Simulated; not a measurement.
Zn16HO16: results and run times by method

The system is a supercell of composition Zn16HO16 with a charge of −1 per cell. A run at the HSE06 level (33 atoms, 1×1×1 shifted k mesh) needed 74 s, on one NVIDIA H100 GPU and 2 threads of an AMD EPYC 7R13 (Zen 3), building on an earlier run. Every run below took under five minutes.

Cell: 33 atoms, edges of 6.559, 6.559 and 10.586 Å, angles of 90°, 90° and 120°, 11.95 Å³ per atom. Single points with forces, computed with an electronic-structure code. Settings: a 1×1×1 shifted k mesh; no spin polarisation. Hardware for each run: one NVIDIA H100 GPU and 2 threads of an AMD EPYC 7R13 (Zen 3).

Method  Basis        Gap (eV)  Largest force (eV/Å)  Wall time  Notes
PBE     PAW, 550 eV  0.82      0.014                 21 s
r²SCAN  PAW, 500 eV  0.86      0.273                 31 s
HSE06   PAW, 420 eV  1.17      0.682                 74 s       started from an earlier run; also populations and analysis of states

No ratio to PBE is drawn for r²SCAN or HSE06, since the runs differ in settings. At one k point in this cell, the results of HSE06 may be off. A busy host probably lengthened the run of HSE06.

Times are wall-clock times, each measured once on a shared host, where other jobs can slow it. Other jobs may have used the GPU too. The times of the program are those of a development build of December 2026. Gaps lie between the cell's highest filled and lowest empty level on the k mesh. The 1×1×1 mesh is coarse, and a denser one would cost more. Results belong to these settings; their convergence is not shown here.
